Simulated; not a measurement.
# How long does r²SCAN take for C5H5FOSe?

C5H5FOSe (SMILES COc1c[se]cc1F) has 13 atoms, and is taken here as neutral and with spin multiplicity 1. A run at the r²SCAN-D4/def2-SVP level (155 basis functions) needed 2.6 s, on 4 threads of an Arm Neoverse V1. Every run below took under ten seconds.

Neighbour distances include: C–Se 1.85 to 1.86 Å, C–F 1.34 Å, C–O 1.35 to 1.41 Å, C–C 1.35 to 1.43 Å. Single points, computed with an electronic-structure code. Hardware for each run: 4 threads of an Arm Neoverse V1.
- r²SCAN-D4 (def2-SVP, 155 functions; no search from other starts): 2.6 s; energy −2769.35075 hartree
- HF (STO-3G, 58 functions): 0.32 s; energy −2735.33404 hartree

No ratio is drawn from the two times, since the runs differ in settings.

The r²SCAN-D4/def2-SVP run was launched with `dft run input.yaml --threads 4 --pin off --max-ram 7830MiB --events-out events.jsonl --progress --plain --runs-dir runs`.

Each time is the wall time of a single run on a shared host, where other jobs can slow it. The program was a development build of December 2026, and later builds may differ in speed. Unless noted, its times include a search for a lower state from other starts. Results belong to these settings; their convergence is not shown here.
